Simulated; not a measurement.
CH3GaLi at 2 levels of theory: results, times and hardware

CH3GaLi (SMILES [LiH][CH2][Ga]) has 6 atoms, and is taken here as neutral and with spin multiplicity 2. A run at the r²SCAN-D4/def2-SVP level (70 basis functions) took 9.3 s, on 1 thread of an Intel Xeon at 2.5 GHz (Skylake/Cascade Lake). Every run below took under a minute.

Neighbour distances: Ga–C 2.03 Å, Li–C 2.07 Å, C–H 1.11 Å, Li–H 1.42 Å. Single points, computed with an electronic-structure code. Settings: unrestricted. Each run used 1 thread of an Intel Xeon at 2.5 GHz (Skylake/Cascade Lake).

Method     Basis                    Energy (hartree)  Wall time  Notes
r²SCAN-D4  def2-SVP (70 functions)  −1971.84299       9.3 s      no search from other starts
HF         STO-3G (31 functions)    −1947.37526       19 s

No cost ratio is given, since the runs differ in settings. ⟨S²⟩ of the unrestricted determinant reaches 1.46, against 0.75 for a pure spin state. A busy host probably lengthened the run of HF/STO-3G.

The r²SCAN-D4/def2-SVP run was launched with:
    dft run input.yaml --threads 1 --pin off --max-ram 2610MiB --events-out events.jsonl --progress --plain --runs-dir runs

Each time is the wall time of a single run on a shared host, where other jobs can slow it. The times of the program are those of a development build of December 2026. Unless noted, its times include a search for a lower state from other starts. Results belong to these settings; their convergence is not shown here.
